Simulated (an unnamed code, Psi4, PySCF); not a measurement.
# C3H2F3 at 5 levels of theory: results, times and hardware

C3H2F3 (SMILES [CH2]C(F)=C(F)F) has 8 atoms, and is taken here as neutral and with spin multiplicity 2. A run at the CCSD(T)/def2-SVP level (94 basis functions) finished in 39 s in the unnamed code, on 2 threads of an Arm Neoverse V1.

Neighbour distances: C–F 1.31 to 1.34 Å, C–C 1.38 to 1.39 Å, C–H 1.09 Å. Single points, computed with the unnamed code. Settings: unrestricted. Each run used 2 threads of an Arm Neoverse V1.

| Method | Basis | Energy (hartree) | Correlation energy (hartree) | Wall time | Notes |
| --- | --- | --- | --- | --- | --- |
| MP2 | def2-TZVPP (214 functions) | −414.36061 | −1.16963 | 6.6 s | 6 frozen orbitals |
| CCSD(T) | def2-SVP (94 functions) | −413.64675 | −0.96247 | 39 s | 6 frozen orbitals |

No ratio is drawn from the two times, since the runs differ in settings. ⟨S²⟩ of the unrestricted determinant reaches 0.96, against 0.75 for a pure spin state.

Another geometry was used too. Neighbour distances: C–F 1.30 to 1.33 Å, C–C 1.37 to 1.39 Å, C–H 1.09 Å. Single point, computed with PySCF 2.14.0 (with in-house routines). Settings: def2-TZVP (198 functions); unrestricted; density fitting. M06-2X result: energy −414.98825 hartree, dipole 1.24 D.

Another geometry was used too. Neighbour distances: C–F 1.33 to 1.34 Å, C–C 1.32 to 1.51 Å, C–H 1.08 Å. Single point, computed with Psi4 1.11. Settings: def2-SVP (94 functions); unrestricted; density fitting. BP86 result: energy −414.63198 hartree, dipole 1.30 D.

Another geometry was used too. Neighbour distances: C–F 1.32 to 1.35 Å, C–C 1.36 to 1.38 Å, C–H 1.07 Å. Single point, computed with the unnamed code. Settings: def2-SVP (94 functions); unrestricted; no search from other starts. r²SCAN-D4 took 2.7 s on 2 threads of an Arm Neoverse V1. Result: energy −414.45785 hartree.

The CCSD(T)/def2-SVP run was launched with `dft run input.yaml --threads 2 --pin off --max-ram 4350MiB --events-out events.jsonl --progress --plain --runs-dir runs`.

Times are wall-clock times, each measured once on a host shared with other jobs, which makes it rough. The unnamed code was a development build of December 2026, and later builds may differ in speed. Unless noted, its times include a search for a lower state from other starts. Results belong to these settings; their convergence is not shown here.
